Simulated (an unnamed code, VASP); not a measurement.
Timings for Li5SbO5: PBE, PBE0 and more

The system is a crystal of composition Li5SbO5. A run at the PBE0 level (11 atoms, 2×2×2 k mesh) needed 6.6 min in VASP, with 1 MPI rank on an Intel Xeon.

Starting cell: 11 atoms, space group C2/m, edges of 5.254, 5.254 and 5.792 Å, angles of 107.6°, 107.6° and 44.6°, 9.64 Å³ per atom. Relaxations of cell and atoms, run with the unnamed code. Settings: no spin polarisation.

Method  Basis                         k mesh  Relaxed volume (Å³/atom)  Gap (eV)
PBE     PAW, 420 eV                   6×6×4   10.00                     3.01
r²SCAN  PAW (an earlier set), 500 eV  2×2×2   9.66                      3.92

Another cell: 11 atoms, space group C2/m, edges of 5.246, 5.246 and 5.801 Å, angles of 107.4°, 107.4° and 44.7°, 9.66 Å³ per atom. Single points with forces, stress and fields on a grid, computed with VASP 6.6.1. Settings: no spin polarisation. Hardware for each run: 1 MPI rank on an Intel Xeon.

Method  Basis                       k mesh  Gap (eV)  Pressure (GPa)  Largest force (eV/Å)  Wall time  Notes
r²SCAN  PAW (Li_sv, O, Sb), 830 eV  6×6×4   3.92      −0.1            0.046                 34 min
PBE0    PAW (Li_sv, O, Sb), 650 eV  2×2×2   5.71      −1.9            0.219                 6.6 min    PRECFOCK = Fast

No cost ratio is given, since the runs differ in settings. The times of r²SCAN and PBE0 include a first step with PBE, which took 7.1 min and 40 s.

Each step of the PBE0 run was launched with:
    mpirun -np 1 vasp_std > vasp.out

Times are wall-clock times, each measured once on a host shared with other jobs, which makes it rough. Gaps are read on the k mesh, which can miss the band edges. The 2×2×2 mesh is coarse, and a denser one would cost more. Results belong to these settings; their convergence is not shown here.
